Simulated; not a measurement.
# How long does r²SCAN take for CH5FOSn?

CH5FOSn has 9 atoms, and is taken here as neutral and with spin multiplicity 1. A run at the r²SCAN-D4/def2-SVP level (93 basis functions) finished in 8.7 s, on 1 thread of an AMD EPYC (Zen 3). Every run below took under ten seconds.

Neighbour distances include: Sn–C 2.32 Å, C–F 1.41 Å, C–O 1.39 Å, Sn–H 1.86 Å. No bond of normal length joins CH3FOSn, H and H, which come within 0.83 Å. Single points, computed with an electronic-structure code. Hardware for each run: 1 thread of an AMD EPYC (Zen 3).
- r²SCAN-D4 (def2-SVP, 93 functions; no search from other starts; core potential): 8.7 s; energy −430.18720 hartree
- HF (STO-3G, 47 functions): 2.3 s; energy −6175.34376 hartree

No ratio is drawn from the two times, since the runs differ in settings. A busy host probably lengthened the run of r²SCAN-D4/def2-SVP.

The r²SCAN-D4/def2-SVP run was launched with `dft run input.yaml --threads 1 --pin off --max-ram 2610MiB --events-out events.jsonl --progress --plain --runs-dir runs`.

Each time is the wall time of a single run on a host shared with other jobs, which makes it rough. The times of the program are those of a development build of December 2026. Unless noted, its times include a search for a lower state from other starts. The results hold for the settings shown, and need not be converged.
